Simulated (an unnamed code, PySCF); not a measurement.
How long does PBE0 take for C6H10S?

C6H10S (SMILES CC(=S)C=C(C)C) has 17 atoms, and is taken here as neutral and with spin multiplicity 1. A TDDFT calculation at the PBE0/def2-SVPD level (227 basis functions) needed 41 s in PySCF, on 1 thread of an Intel Xeon Platinum 8259CL (Cascade Lake).

Neighbour distances: C–S 1.64 Å, C–C 1.35 to 1.50 Å, C–H 1.08 to 1.09 Å. TDDFT calculations with polarisability, computed with PySCF 2.14.0 (with in-house routines). Settings: density fitting. Hardware for each run: 1 thread of an Intel Xeon Platinum 8259CL (Cascade Lake).

Method  Basis                      Lowest singlet excitation (eV)  HOMO–LUMO gap (eV)  Wall time  Notes
KT2     6-31G* (122 functions)     2.04                            1.86                26 s       6 singlets; Tamm–Dancoff
PBE0    def2-SVPD (227 functions)  2.13                            3.71                41 s       6 singlets and 2 triplets

No cost ratio is given, since the runs differ in settings.

Another geometry was used too. Neighbour distances: C–S 1.65 Å, C–C 1.35 to 1.50 Å, C–H 1.08 to 1.09 Å. Single point, run with the unnamed code. Settings: def2-SVP (152 functions); no search from other starts. r²SCAN-D4 result: energy −632.35480 hartree.

The r²SCAN-D4/def2-SVP run was launched with:
    dft run input.yaml --threads 4 --pin off --max-ram 7830MiB --events-out events.jsonl --progress --plain --runs-dir runs

Each time is the wall time of a single run on a shared host, where other jobs can slow it. The results hold for the settings shown, and need not be converged.
